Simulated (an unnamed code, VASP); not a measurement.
# Timings for Mg: PBE, HSE06 and more

The system is a crystal of composition Mg. A run at the HSE06 level (1 atom, 6×6×5 k mesh) needed 1.8 min in VASP, with 1 MPI rank on an AMD EPYC 7R13 (Zen 3).

Cell: 1 atom, space group P6/mmm, edges of 3.050, 3.050 and 3.045 Å, angles of 90°, 90° and 120°, 24.53 Å³ per atom. Single points, computed with VASP 6.6.1. Settings: a 6×6×5 k mesh; no spin polarisation. Hardware for each run: 1 MPI rank on an AMD EPYC 7R13 (Zen 3).

| Method | Basis | Gap (eV) | Pressure (GPa) | Wall time | Notes |
| --- | --- | --- | --- | --- | --- |
| LDA | PAW (Mg), 520 eV | none | −0.5 | 2.8 s |  |
| PBE-D4 | PAW (Mg), 600 eV | none | 0.5 | 2.7 s |  |
| r²SCAN | PAW (Mg), 520 eV | none | 0.8 | 16 s |  |
| HSE06 | PAW (Mg), 520 eV | none | 1.5 | 1.8 min |  |
| PBE0 | PAW (Mg), 520 eV | none | 1.4 | 1.9 min | also fields on a grid |
| r²SCAN0 | PAW (Mg), 520 eV | none | 0.9 | 2.4 min |  |

No ratio to PBE-D4 is drawn for the higher levels, since the runs differ in settings. The times of r²SCAN, HSE06, PBE0 and r²SCAN0 include a first step with PBE, which took 3.1 s, 3.4 s, 5.7 s and 4.5 s.

The cell is the same as above. Single points with forces and stress, computed with the unnamed code. Settings: no spin polarisation.

| Method | Basis | k mesh | Gap (eV) | Pressure (GPa) | Hardware | Notes |
| --- | --- | --- | --- | --- | --- | --- |
| RPBE | all-electron LAPW | 10×10×9 | none | 2.2 | 1 thread, Arm Neoverse V2 |  |
| r²SCAN | PAW, 500 eV | 6×6×5 | none | 1.0 | 2 threads, Arm Neoverse V1 | also DOS |
| HSE06 | PAW, 420 eV | 6×6×5 | none | 1.7 | 2 threads, Arm Neoverse V1 | also DOS and fields on a grid |

No ratio to RPBE is drawn for r²SCAN or HSE06, since the runs differ in hardware and settings.

The starting cell is the same as above. Relaxations of cell and atoms, run with VASP 6.6.1. Settings: plane waves to 600 eV with PAW (Mg); no spin polarisation.

| Method | k mesh | Relaxed volume (Å³/atom) | Gap (eV) | Wall time | Hardware |
| --- | --- | --- | --- | --- | --- |
| PBEsol | 21×21×18 | 24.99 | none | 28 s | 1 MPI rank, Intel Xeon |
| r²SCAN | 15×15×14 | 24.80 | none | 1.9 min | 1 MPI rank, Intel Xeon Platinum 8488C (Sapphire Rapids) |

No ratio is drawn from the two times, since the runs differ in hardware and settings. The time of r²SCAN includes a first step with PBE, which took 8.3 s. A busy host probably lengthened the run of r²SCAN.

Each step of the HSE06 (VASP) run was launched with `mpirun -np 1 vasp_std > vasp.out`.

Times are wall-clock times, each measured once on a host shared with other jobs, which makes it rough. The unnamed code was a development build of December 2026. Results belong to these settings; their convergence is not shown here.
